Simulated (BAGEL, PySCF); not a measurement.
# What HF and G₀W₀@SVWN5 cost for BPNH6

BPNH6 (SMILES N[BH2-]P) has 9 atoms, and is taken here with a charge of −1 and with spin multiplicity 1. A run at the G₀W₀@SVWN5/pc-2 level (178 basis functions) finished in 65 s in PySCF, on 1 thread of an Arm Neoverse V1. Every run below took under five minutes.

Neighbour distances include: B–P 2.08 Å, B–N 1.52 Å, P–H 1.38 Å, N–H 1.01 to 1.02 Å. Single points, computed with BAGEL 1.2.2. Settings: def2-SVPD (112 functions); density fitting with qzvpp-jkfit. Hardware for each run: 1 thread of an Arm Neoverse V1.

| Method | Energy (hartree) | HOMO–LUMO gap (eV) | Wall time |
| --- | --- | --- | --- |
| HF | −423.21654 | 9.18 | 1.3 s |
| B3LYP | −424.47857 | 4.67 | 9.9 s |
| PBE0 | −424.21441 | 5.10 | 11 s |

No ratio to HF is drawn for B3LYP or PBE0, because of a very short run.

The geometry is the same as above. Single point, run with PySCF 2.14.0. Settings: pc-2 (178 functions). G₀W₀@SVWN5 took 65 s on 1 thread of an Arm Neoverse V1. Result: HOMO–LUMO gap 8.31 eV.

The GW gap is that between quasiparticle levels.

The G₀W₀@SVWN5/pc-2 run was launched with `OMP_NUM_THREADS=1 python calc.py`.

Times are wall-clock times, each measured once on a host shared with other jobs, which makes it rough. The results hold for the settings shown, and need not be converged.
